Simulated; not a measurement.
# The cost of calculations on Na8N

Na8N has 9 atoms, and is taken here with a charge of −1 and with spin multiplicity 1. A run at the CCSD(T)/def2-SVPD level (164 basis functions) finished in 4.9 min, on 4 threads of an Intel Xeon Platinum 8259CL (Cascade Lake), building on an earlier run. Every run below took under ten minutes.

Neighbour distances: Na–Na 3.03 to 3.70 Å, Na–N 2.30 to 2.38 Å. Single points, computed with an electronic-structure code. Settings: no search from other starts. Each one ran with 4 threads of an Intel Xeon Platinum 8259CL (Cascade Lake).

| Method | Basis | Energy (hartree) | Correlation energy (hartree) | HOMO–LUMO gap (eV) | Wall time | Notes |
| --- | --- | --- | --- | --- | --- | --- |
| PBE-D4 | def2-TZVPD (317 functions) | −1352.21703 | – | 0.44 | 13 s | started from an earlier run; also forces |
| r²SCAN-D4 | def2-TZVPD (317 functions) | −1352.90648 | – | 0.51 | 19 s | started from an earlier run |
| HF | STO-3G (77 functions) | −1330.84040 | – | 4.95 | 0.90 s |  |
| BHLYP-D4 | def2-TZVPD (317 functions) | −1353.05316 | – | 1.85 | 32 s | started from an earlier run |
| PBE0-D4 | def2-TZVPD (317 functions) | −1352.30563 | – | 1.19 | 42 s | started from an earlier run |
| r²SCAN0-D4 | def2-TZVPD (317 functions) | −1352.82698 | – | 1.20 | 33 s | started from an earlier run |
| PBE-QIDH | def2-TZVPD (317 functions) | −1352.00178 | – | – | 42 s | 9 frozen orbitals; started from an earlier run |
| MP2 | def2-TZVPD (317 functions) | −1350.99512 | −1.71123 | – | 87 s | 9 frozen orbitals; started from an earlier run |
| CCSD(T) | def2-SVPD (164 functions) | −1349.14821 | −0.39463 | – | 4.9 min | 9 frozen orbitals; started from an earlier run |

No ratio to PBE-D4/def2-TZVPD is drawn for the higher levels, since the runs differ in settings. The highest filled level lies above zero in at least one run, where the extra charge is then held only by the finite basis.

The CCSD(T)/def2-SVPD run was launched with `dft run in.yaml --threads 4 --pin off --events-out ev --progress --plain --max-ram 4787MiB`.

Each time is the wall time of a single run on a host shared with other jobs, which makes it rough. The program was a development build of December 2026, and later builds may differ in speed. The results hold for the settings shown, and need not be converged.
